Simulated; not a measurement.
# What PBE and PBE0 cost for TiAl3

TiAl3 has 4 atoms, and is taken here with a charge of −1 and with spin multiplicity 3, which need not be its ground state. A run at the PBE0-D4/def2-TZVPD level (177 basis functions) finished in 16 s, on 4 threads of an Intel Xeon Platinum 8259CL (Cascade Lake). Every run below took under a minute.

Neighbour distances: Ti–Al 2.65 to 2.71 Å, Al–Al 2.57 to 2.84 Å. Single points, run with an electronic-structure code. Settings: def2-TZVPD (177 functions); unrestricted; no search from other starts. Each run used 4 threads of an Intel Xeon Platinum 8259CL (Cascade Lake).
- PBE-D4 (started from an earlier run): 14 s; energy −1576.12937 hartree
- r²SCAN-D4 (started from an earlier run): 22 s; energy −1576.62183 hartree
- PBE0-D4: 16 s; energy −1576.18883 hartree

No ratio to PBE-D4 is drawn for r²SCAN-D4 or PBE0-D4, because of different settings or a start from an earlier run. The highest filled level lies above zero in at least one run, where the extra charge is then held only by the finite basis. ⟨S²⟩ of the unrestricted determinant reaches 3.02, against 2.00 for a pure spin state.

The PBE0-D4 run was launched with `dft run in.yaml --threads 4 --pin off --events-out ev --progress --plain --max-ram 3916MiB`.

Times are wall-clock times, each measured once on a host shared with other jobs, which makes it rough. The times of the program are those of a development build of December 2026. Results belong to these settings; their convergence is not shown here.
